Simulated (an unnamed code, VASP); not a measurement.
# InSb: results and run times by method

The system is a crystal of composition InSb. A run at the HSE06 level (2 atoms, 6×6×6 k mesh) needed 29 min in VASP, with 1 MPI rank on an Intel Xeon.

Cell: 2 atoms, space group Pm-3m, edges of 3.769 Å, angles of 90°, 26.77 Å³ per atom. Single points, run with VASP 6.6.1. Settings: a 6×6×6 k mesh; no spin polarisation.

| Method | Basis | Gap (eV) | Pressure (GPa) | Wall time | Hardware | Notes |
| --- | --- | --- | --- | --- | --- | --- |
| PBE | PAW (In_d, Sb), 520 eV | none | 1.0 | 8.1 s | 1 MPI rank, AMD EPYC 7R13 (Zen 3) |  |
| r²SCAN | PAW (In_d, Sb), 550 eV | none | 0.0 | 2.5 min | 1 MPI rank, Intel Xeon Platinum 8175M (Skylake) |  |
| HSE06 | PAW (In_d, Sb), 400 eV | none | −1.1 | 29 min | 1 MPI rank, Intel Xeon | also fields on a grid |

No ratio to PBE is drawn for r²SCAN or HSE06, since the runs differ in hardware and settings. The times of r²SCAN and HSE06 include a first step with PBE, which took 29 s and 8.1 s.

Starting cell: 2 atoms, space group Pm-3m, edges of 3.799 Å, angles of 90°, 27.41 Å³ per atom. Relaxation of cell and atoms, computed with the unnamed code. Settings: plane waves to 500 eV with PAW; a 6×6×6 k mesh; no spin polarisation; r²SCAN. Result: relaxed volume 26.77 Å³/atom, no gap.

Each step of the HSE06 run was launched with `mpirun -np 1 vasp_std > vasp.out`.

Times are wall-clock times, each measured once on a host shared with other jobs, which makes it rough. The results hold for the settings shown, and need not be converged.
